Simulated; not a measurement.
# What PBE and r²SCAN cost for CaAuAl3

The system is a periodic cell of composition CaAuAl3. A relaxation of cell and atoms at the r²SCAN level (5 atoms, 10×10×8 k mesh) finished in 11 min, on 1 thread of an Arm Neoverse V1.

Starting cell: 5 atoms, edges of 4.167, 4.167 and 6.486 Å, angles of 108.6°, 108.6° and 90.1°, 20.10 Å³ per atom. Relaxations of cell and atoms, computed with an electronic-structure code. Settings: a 10×10×8 k mesh; no spin polarisation. Each run used 1 thread of an Arm Neoverse V1.
- PBE (plane waves to 420 eV with PAW): 4.9 min; relaxed volume 20.50 Å³/atom, no gap
- r²SCAN (plane waves to 500 eV with PAW): 11 min; relaxed volume 20.17 Å³/atom, no gap

No cost ratio is given, since the runs differ in settings.

The r²SCAN run was launched with `dft run input.yaml --threads 1 --pin off --max-ram 2560MiB --backend cpu --events-out ev --progress --plain --runs-dir out`.

Each time is the wall time of a single run on a host shared with other jobs, which makes it rough. The program was a development build of December 2026, and later builds may differ in speed. Results belong to these settings; their convergence is not shown here.
